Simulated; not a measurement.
# Ga2HF: results and run times by method

Ga2HF has 4 atoms, and is taken here with a charge of +1 and with spin multiplicity 4, which need not be its ground state. A run at the CCSDT(Q)/cc-pVDZ level (73 basis functions) needed 3.3 min, on 1 thread of an Intel Xeon at 2.6 GHz. Every run below took under five minutes.

Neighbour distances: Ga–Ga 2.49 Å, Ga–F 1.76 Å, Ga–H 1.57 Å. Single points, run with an electronic-structure code. Settings: cc-pVDZ (73 functions). Hardware for each run: 1 thread of an Intel Xeon at 2.6 GHz.

| Method | Energy (hartree) | Correlation energy (hartree) | Wall time | Notes |
| --- | --- | --- | --- | --- |
| PBE | −3948.99406 | – | 12 s | unrestricted |
| r²SCAN | −3949.60211 | – | 41 s | unrestricted; also forces |
| HF | −3946.08260 | – | 30 s | unrestricted |
| B3LYP | −3949.75929 | – | 6.0 s | unrestricted |
| r²SCAN0 | −3949.53000 | – | 13 s | unrestricted |
| r²SCANh | −3949.57239 | – | 19 s | unrestricted |
| B2PLYP | −3948.75558 | – | 12 s | 29 frozen orbitals; unrestricted |
| MP2 | −3946.33713 | −0.25453 | 1.9 s | 29 frozen orbitals; unrestricted; no search from other starts |
| RPA@PBE | −3946.48167 | −0.48882 | 18 s | 29 frozen orbitals; unrestricted |
| BCCD(T) | −3946.36315 | −0.28584 | 78 s | 29 frozen orbitals; restricted open-shell |
| CCSDT(Q) | −3946.36678 | −0.28417 | 3.3 min | 29 frozen orbitals; unrestricted |

No ratio to PBE is drawn for the higher levels, because of different settings or searches for a lower state. The T1 diagnostic reaches 0.075, so coupled cluster is less dependable here than usual.

The CCSDT(Q) run was launched with `dft run in.yaml --threads 1 --pin off --events-out ev --progress --plain --max-ram 2393MiB`.

Times are wall-clock times, each measured once on a shared host, where other jobs can slow it. The program was a development build of December 2026, and later builds may differ in speed. Unless noted, its times include a search for a lower state from other starts. Results belong to these settings; their convergence is not shown here.
